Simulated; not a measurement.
# What r²SCAN and CCSD(T) cost for C6H9NSi

C6H9NSi (SMILES C=Cc1ccc([SiH3])[nH]1) has 17 atoms, and is taken here as neutral and with spin multiplicity 1. A run at the CCSD(T)/def2-SVP level (161 basis functions) needed 98 s, on 2 threads of an Arm Neoverse V2. Every run below took under five minutes.

Neighbour distances include: Si–C 1.86 Å, C–N 1.38 Å, C–C 1.34 to 1.45 Å, Si–H 1.49 to 1.50 Å. Single points, run with an electronic-structure code. Each one ran with 2 threads of an Arm Neoverse V2.
- MP2 (def2-TZVPP, 385 functions; 12 frozen orbitals): 26 s; energy −577.20290 hartree, correlation energy −1.28918 hartree
- CCSD(T) (def2-SVP, 161 functions; 12 frozen orbitals): 98 s; energy −576.66408 hartree, correlation energy −1.16607 hartree

No cost ratio is given, since the runs differ in settings.

Another geometry was used too. Neighbour distances include: Si–C 1.87 Å, C–N 1.36 Å, C–C 1.33 to 1.44 Å, Si–H 1.46 to 1.47 Å. Single point, computed with an electronic-structure code. Settings: def2-SVP (161 functions); no search from other starts. r²SCAN-D4 took 4.8 s on 2 threads of an Arm Neoverse V2. Result: energy −577.77535 hartree, HOMO–LUMO gap 3.70 eV.

The CCSD(T)/def2-SVP run was launched with `dft run input.yaml --threads 2 --pin off --max-ram 5220MiB --events-out events.jsonl --progress --plain --runs-dir runs`.

Each time is the wall time of a single run on a host shared with other jobs, which makes it rough. The times of the program are those of a development build of December 2026. Unless noted, its times include a search for a lower state from other starts. The results hold for the settings shown, and need not be converged.
